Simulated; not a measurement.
# What PBE and r²SCAN cost for Rb3MnF6

The system is a crystal of composition Rb3MnF6. A run at the r²SCAN level (10 atoms, 8×8×8 k mesh) took 21 s, on 2 threads of an Arm Neoverse V1. Every run below took under a minute.

Cell: 10 atoms, space group Fm-3m, edges of 6.527 Å, angles of 60°, 19.66 Å³ per atom. Single points with forces and stress, computed with an electronic-structure code. Settings: an 8×8×8 k mesh; no spin polarisation. Each one ran with 2 threads of an Arm Neoverse V1.
- PBE (plane waves to 420 eV with PAW): 8.3 s; no gap, pressure −2.7 GPa, largest force 0.794 eV/Å
- r²SCAN (plane waves to 500 eV with PAW): 21 s; no gap, pressure −5.1 GPa, largest force 1.075 eV/Å

No ratio is drawn from the two times, since the runs differ in settings. The forces show that the atoms are well away from equilibrium.

The r²SCAN run was launched with `dft run input.yaml --threads 2 --pin off --max-ram 5120MiB --backend cpu --events-out ev --progress --plain --runs-dir out`.

Each time is the wall time of a single run on a shared host, where other jobs can slow it. The program was a development build of December 2026, and later builds may differ in speed. The results hold for the settings shown, and need not be converged.
